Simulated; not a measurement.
# AlSi24 at 2 levels of theory: results, times and hardware

The system is a supercell of composition AlSi24 with a charge of +2 per cell. A run at the HSE06 level (25 atoms, 1×1×1 shifted k mesh) needed 9.2 s, on one NVIDIA H100 GPU and 4 threads of an AMD EPYC 7R13 (Zen 3). Every run below took under a minute.

Cell: 25 atoms, edges of 7.683, 7.683 and 11.525 Å, angles of 60°, 19.24 Å³ per atom. Single point with forces, populations and analysis of states, run with an electronic-structure code. Settings: plane waves to 420 eV with PAW; a 1×1×1 shifted k mesh; spin-polarised; symmetry off. HSE06 took 9.2 s on one NVIDIA H100 GPU and 4 threads of an AMD EPYC 7R13 (Zen 3). Result: largest force 0.095 eV/Å.

At one k point in this cell, the results of HSE06 may be off.

Starting cell: 25 atoms, edges of 7.683, 7.683 and 11.525 Å, angles of 60°, 19.24 Å³ per atom. Its atoms' positions may differ from those above. Relaxation of the atoms, run with an electronic-structure code. Further output: populations. Settings: plane waves to 420 eV with PAW; a 1×1×1 shifted k mesh; spin-polarised; symmetry off. PBEsol took 14 s on one NVIDIA H100 GPU and 4 threads of an AMD EPYC 7R13 (Zen 3). Result: gap 0.19 eV, net moment 1.00 μB.

The HSE06 run was launched with `dft run in.yaml --threads 4 --pin off --max-ram 42750MiB --runs-dir r --events-out ev --progress --plain --backend cuda --devices 0, --max-vram 37GiB`.

Each time is the wall time of a single run on a host shared with other jobs, which makes it rough. Other jobs may have used the GPU too. The program was a development build of December 2026, and later builds may differ in speed. With spin, its times can include a search for a lower state. Gaps lie between the cell's highest filled and lowest empty level on the k mesh. The 1×1×1 mesh is coarse, and a denser one would cost more. Results belong to these settings; their convergence is not shown here.
